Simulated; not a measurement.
# Nb7 at 9 levels of theory: results, times and hardware

Nb7 has 7 atoms, and is taken here with a charge of +1 and with spin multiplicity 1. A run at the RPA@PBE/def2-TZVP level (280 basis functions) took 34 s, on 4 threads of an Arm Neoverse V1, building on an earlier run. Every run below took under five minutes.

Neighbour distances: Nb–Nb 2.40 to 4.05 Å. Single points, run with an electronic-structure code. Settings: no search from other starts. Each run used 4 threads of an Arm Neoverse V1.

| Method | Basis | Energy (hartree) | Correlation energy (hartree) | HOMO–LUMO gap (eV) | Wall time | Notes |
| --- | --- | --- | --- | --- | --- | --- |
| BLYP-D4 | def2-TZVP (280 functions) | −398.46555 | – | 0.51 | 16 s | core potential; started from an earlier run |
| PBE-D4 | def2-TZVP (280 functions) | −398.83333 | – | 0.51 | 14 s | core potential; started from an earlier run; also forces |
| r²SCAN-D4 | def2-TZVP (280 functions) | −398.77759 | – | 0.60 | 26 s | core potential; started from an earlier run |
| HF | STO-3G (189 functions) | −26011.73562 | – | 6.53 | 35 s |  |
| CAM-B3LYP-D4 | def2-TZVP (280 functions) | −398.02844 | – | 3.51 | 39 s | core potential; started from an earlier run |
| PBE0-D4 | def2-TZVP (280 functions) | −398.45210 | – | 1.72 | 22 s | core potential; started from an earlier run |
| B2PLYP | def2-TZVP (280 functions) | −398.05467 | – | – | 44 s | no frozen orbitals; core potential; started from an earlier run |
| MP2 | def2-TZVP (280 functions) | −397.38164 | −3.54691 | – | 96 s | no frozen orbitals; core potential; started from an earlier run |
| RPA@PBE | def2-TZVP (280 functions) | −397.75359 | −4.08996 | – | 34 s | no frozen orbitals; core potential; started from an earlier run |

No ratio to PBE-D4/def2-TZVP is drawn for the higher levels, since the runs differ in settings.

The RPA@PBE/def2-TZVP run was launched with `dft run in.yaml --threads 4 --pin off --events-out ev --progress --plain --max-ram 4787MiB`.

Times are wall-clock times, each measured once on a shared host, where other jobs can slow it. The program was a development build of December 2026, and later builds may differ in speed. The results hold for the settings shown, and need not be converged.
